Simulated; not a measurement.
# Timings for In2Sn: PBE, PBE0 and more

In2Sn has 3 atoms, and is taken here with a charge of +1 and with spin multiplicity 2. A run at the PBE0-D4/def2-TZVP level (150 basis functions) took 9.0 s, on 4 threads of an Arm Neoverse V2, building on an earlier run. Every run below took under a minute.

Neighbour distances: In–Sn 3.01 Å. Single points, computed with an electronic-structure code. Settings: def2-TZVP (150 functions); unrestricted; no search from other starts; core potential; started from an earlier run. Each one ran with 4 threads of an Arm Neoverse V2.

| Method | Energy (hartree) | Wall time |
| --- | --- | --- |
| PBE-D4 | −594.40348 | 12 s |
| r²SCAN-D4 | −594.60651 | 28 s |
| PBE0-D4 | −594.39819 | 9.0 s |

No ratio to PBE-D4 is drawn for r²SCAN-D4 or PBE0-D4, because of a start from an earlier run. ⟨S²⟩ of the unrestricted determinant reaches 1.76, against 0.75 for a pure spin state.

The PBE0-D4 run was launched with `dft run in.yaml --threads 4 --pin off --events-out ev --progress --plain --max-ram 3916MiB`.

Times are wall-clock times, each measured once on a host shared with other jobs, which makes it rough. The times of the program are those of a development build of December 2026. The results hold for the settings shown, and need not be converged.
